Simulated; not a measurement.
# The cost of calculations on C4H4FNS2

C4H4FNS2 (SMILES CSc1scnc1F) has 12 atoms, and is taken here as neutral and with spin multiplicity 1. A run at the CCSD(T)/def2-SVP level (140 basis functions) took 8.1 s, on 4 threads of an AMD EPYC 9R45 (Zen 5).

Neighbour distances include: C–S 1.72 to 1.81 Å, C–F 1.31 Å, C–N 1.30 to 1.34 Å, C–C 1.38 Å. Single points, run with an electronic-structure code. Each one ran with 4 threads of an AMD EPYC 9R45 (Zen 5).

| Method | Basis | Energy (hartree) | Correlation energy (hartree) | Wall time | Notes |
| --- | --- | --- | --- | --- | --- |
| MP2 | def2-TZVPP (326 functions) | −1104.29699 | −1.43244 | 3.6 s | 16 frozen orbitals |
| CCSD(T) | def2-SVP (140 functions) | −1103.44502 | −1.22446 | 8.1 s | 16 frozen orbitals |

No cost ratio is given, since the runs differ in settings.

Another geometry was used too. Neighbour distances include: C–S 1.74 to 1.82 Å, C–F 1.34 Å, C–N 1.28 to 1.34 Å, C–C 1.37 Å. Single point, computed with an electronic-structure code. Settings: def2-SVP (140 functions); no search from other starts. r²SCAN-D4 took 0.64 s on 4 threads of an AMD EPYC 9R45 (Zen 5). Result: energy −1105.09792 hartree.

The CCSD(T)/def2-SVP run was launched with `dft run input.yaml --threads 4 --pin off --max-ram 7830MiB --events-out events.jsonl --progress --plain --runs-dir runs`.

Each time is the wall time of a single run on a shared host, where other jobs can slow it. The times of the program are those of a development build of December 2026. Unless noted, its times include a search for a lower state from other starts. Results belong to these settings; their convergence is not shown here.
